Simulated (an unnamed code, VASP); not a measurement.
Timings for TiRu19: r²SCAN

The system is a slab of composition TiRu19. A relaxation of the atoms at the r²SCAN+rVV10 level (20 atoms, 6×6×1 k mesh) finished in 82 s in the unnamed code, on 4 threads of an AMD EPYC 9R45 (Zen 5).

Starting cell: 20 atoms, edges of 5.392, 5.392 and 20.519 Å, angles of 90°, 90° and 120°. Relaxation of the atoms, run with the unnamed code. Settings: plane waves to 500 eV with PAW (an earlier set); a 6×6×1 k mesh; no spin polarisation. r²SCAN+rVV10 took 82 s on 4 threads of an AMD EPYC 9R45 (Zen 5). Result: no gap.

Another structure of this composition: 20 atoms, edges of 5.380, 5.380 and 20.501 Å, angles of 90°, 90° and 120°. Single point with forces and stress, run with VASP 6.6.1. Settings: plane waves to 400 eV with PAW (Ru_pv, Ti_sv); a 9×9×1 k mesh; no spin polarisation; PBEsol. Result: no gap, largest force 0.016 eV/Å.

The r²SCAN+rVV10 run was launched with:
    dft run input.yaml --threads 4 --pin off --max-ram 10240MiB --backend cpu --events-out ev --progress --plain --runs-dir out

Times are wall-clock times, each measured once on a shared host, where other jobs can slow it. The unnamed code was a development build of December 2026, and later builds may differ in speed. The results hold for the settings shown, and need not be converged.
